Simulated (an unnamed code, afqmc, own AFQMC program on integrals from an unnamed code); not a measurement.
# GeH2OCl at 10 levels of theory: results, times and hardware

GeH2OCl has 5 atoms, and is taken here as neutral and with spin multiplicity 2.

Neighbour distances: Ge–Cl 2.18 Å, Ge–O 1.78 Å, Ge–H 1.56 Å, O–H 0.96 Å. Single points, computed with the unnamed code. Settings: unrestricted.

| Method | Basis | Energy (hartree) | Correlation energy (hartree) | Wall time | Hardware | Notes |
| --- | --- | --- | --- | --- | --- | --- |
| PBE | def2-TZVP (128 functions) | −2613.12704 | – | 2.8 s | 1 thread, AMD EPYC 7R13 (Zen 3) |  |
| r²SCAN | def2-TZVP (128 functions) | −2613.63452 | – | 7.0 s | 1 thread, AMD EPYC 7R13 (Zen 3) |  |
| B3LYP | def2-TZVP (128 functions) | −2613.77027 | – | 4.4 s | 1 thread, AMD EPYC 7R13 (Zen 3) |  |
| PBE0 | def2-TZVP (128 functions) | −2613.21417 | – | 3.9 s | 1 thread, AMD EPYC 7R13 (Zen 3) |  |
| ωB97M-V | def2-TZVP (128 functions) | −2613.54407 | – | 13 s | 1 thread, AMD EPYC 7R13 (Zen 3) |  |
| B2PLYP | def2-TZVP (128 functions) | −2613.11534 | – | 6.0 s | 1 thread, AMD EPYC 7R13 (Zen 3) | 20 frozen orbitals |
| CCSD(T) | def2-TZVPP (149 functions) | −2611.56235 | −0.57816 | 4.4 s | 1 × NVIDIA H100 + 1 thread, AMD EPYC 7R13 (Zen 3) | 20 frozen orbitals |
| CCSD(T) | def2-QZVPP (276 functions) | −2611.66713 | −0.62410 | 17 s | 1 × NVIDIA H100 + 1 thread, AMD EPYC 7R13 (Zen 3) | 20 frozen orbitals |

No ratio to PBE/def2-TZVP is drawn for the higher levels, because of different hardware or settings or searches for a lower state.

The geometry is the same as above. Single point, computed with afqmc (an in-house AFQMC program). Settings: def2-TZVP (128 functions); unrestricted; 19 correlated electrons; integrals made beforehand. AFQMC/HF (phaseless, with the HF trial state; statistical error 1.26 millihartree) result: energy −2611.55584 hartree.

Neighbour distances at the start: Ge–Cl 2.14 Å, Ge–O 1.76 Å, Ge–H 1.51 Å, O–H 0.98 Å. Geometry optimisation, run with the unnamed code. Settings: def2-SVP (74 functions); unrestricted. PBE0 took 24 s on one NVIDIA H100 GPU and 1 thread of an AMD EPYC 7R13 (Zen 3). Result: energy −2612.69498 hartree, dipole 1.29 D.

Another geometry was used too. Neighbour distances: Ge–Cl 2.19 Å, Ge–O 1.78 Å, Ge–H 1.56 Å, O–H 0.97 Å. Single points, run with the unnamed code. Settings: def2-SVP (74 functions); unrestricted. Each run used 1 thread of an Arm Neoverse V2.

| Method | Energy (hartree) | Correlation energy (hartree) | Wall time | Notes |
| --- | --- | --- | --- | --- |
| PBE | −2612.60512 | – | 2.2 s |  |
| HF | −2610.45759 | – | 1.1 s |  |
| MP2 | −2610.98914 | −0.53155 | 1.9 s | 15 frozen orbitals |

No ratio to PBE is drawn for MP2, because of searches for a lower state.

The AFQMC/HF/def2-TZVP run was launched with `afqmc ham --method phaseless --trial hf --walkers 1100 --populations 20 --least-time 40 --time-step 0.005 --steps-per-block 20 --equilibration-blocks 112 --max-blocks 4000 --target-error 0.0013 --factor-cut 1e-05 --start spin_pure --seed 9233 --taylor-order 6`.

Each time is the wall time of a single run on a host shared with other jobs, which makes it rough. Other jobs may have used the GPU too. The times of the unnamed code are those of a development build of December 2026. Unless noted, its times include a search for a lower state from other starts. The results hold for the settings shown, and need not be converged.
